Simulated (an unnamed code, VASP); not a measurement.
The cost of calculations on P8

The system is a slab of composition P8. A run at the HSE06 level (8 atoms, 6×6×1 k mesh) took 7.5 min in the unnamed code, on 2 threads of an Intel Xeon Platinum 8488C (Sapphire Rapids).

Cell: 8 atoms, edges of 3.307, 4.324 and 40.532 Å, angles of 90°. Single points with bands on a path, computed with the unnamed code. Settings: no spin polarisation.

Method      Basis        k mesh  Gap (eV)  Largest force (eV/Å)  Wall time  Hardware                                                Notes
PBE-D3(BJ)  PAW, 420 eV  6×6×1   0.11      0.013                 9.2 s      2 threads, Intel Xeon Platinum 8488C (Sapphire Rapids)  also forces and stress
r²SCAN      PAW, 500 eV  10×8×1  0.24      0.350                 72 s       2 threads, Arm Neoverse V1                              also forces, stress and fields on a grid
HSE06       PAW, 420 eV  6×6×1   0.67      –                     7.5 min    2 threads, Intel Xeon Platinum 8488C (Sapphire Rapids)

No ratio to PBE-D3(BJ) is drawn for r²SCAN or HSE06, since the runs differ in hardware or settings. From PBE-D3(BJ) to HSE06 the gap goes from 0.11 to 0.67 eV.

The starting cell is the same as above. Relaxations of the atoms and part of the cell, computed with the unnamed code. Further output: fields on a grid. Settings: a 10×8×1 k mesh; no spin polarisation. Each run used 2 threads of an Arm Neoverse V1.

Method  Basis        Gap (eV)  Wall time
PBE     PAW, 420 eV  0.58      5.1 min
r²SCAN  PAW, 500 eV  0.73      6.0 min

No ratio is drawn from the two times, since the runs differ in settings.

Another structure of this composition: 8 atoms, edges of 3.302, 4.328 and 25.373 Å, angles of 90°. Single points with forces, stress, bands on a path and fields on a grid, run with VASP 6.6.1. Settings: plane waves to 520 eV with PAW (P); no spin polarisation. Each run used 4 MPI ranks on an Intel Xeon Platinum 8488C (Sapphire Rapids).

Method      k mesh  Gap (eV)  Largest force (eV/Å)  Notes
PBE-D3(BJ)  6×4×1   0.14      0.044
r²SCAN      10×8×1  0.28      0.394
HSE06       6×4×1   0.74      0.432                 PRECFOCK = Fast

The gap is 0.60 eV wider with HSE06 than with PBE-D3(BJ).

The HSE06 (unnamed code) run was launched with:
    dft run input.yaml --threads 2 --pin off --max-ram 5120MiB --backend cpu --events-out ev --progress --plain --runs-dir out

Each time is the wall time of a single run on a shared host, where other jobs can slow it. The unnamed code was a development build of December 2026, and later builds may differ in speed. Gaps lie between the cell's highest filled and lowest empty level on the k mesh. The results hold for the settings shown, and need not be converged.
